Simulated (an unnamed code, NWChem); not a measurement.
# What B3LYP cost for SiNH2ClF

SiNH2ClF (SMILES N[Si](F)Cl) has 6 atoms, and is taken here as neutral and with spin multiplicity 2. A run at the B3LYP/6-31G* level (72 basis functions) needed 41 s in NWChem, on 1 thread of an Intel Xeon Platinum 8488C (Sapphire Rapids).

Neighbour distances: Si–Cl 2.06 Å, Si–F 1.60 Å, Si–N 1.70 Å, N–H 1.01 Å. Single points with forces, computed with NWChem 7.3.0. Settings: unrestricted. Hardware for each run: 1 thread of an Intel Xeon Platinum 8488C (Sapphire Rapids).
- HF (3-21G, 48 functions): 3.9 s; energy −899.00333 hartree, dipole 4.35 D
- B3LYP (6-31G*, 72 functions; Cartesian functions): 41 s; energy −905.57153 hartree, dipole 3.17 D

No cost ratio is given, since the runs differ in settings.

Neighbour distances at the start: Si–Cl 2.00 Å, Si–F 1.57 Å, Si–N 1.64 Å, N–H 1.01 to 1.04 Å. Geometry optimisation, computed with the unnamed code. Settings: def2-SVP (74 functions); unrestricted; PBE-D4. Result: energy −904.73030 hartree, dipole 3.02 D.

The B3LYP/6-31G* run was launched with `nwchem clfh2nsi.nw > clfh2nsi.out`.

Each time is the wall time of a single run on a host shared with other jobs, which makes it rough. Results belong to these settings; their convergence is not shown here.
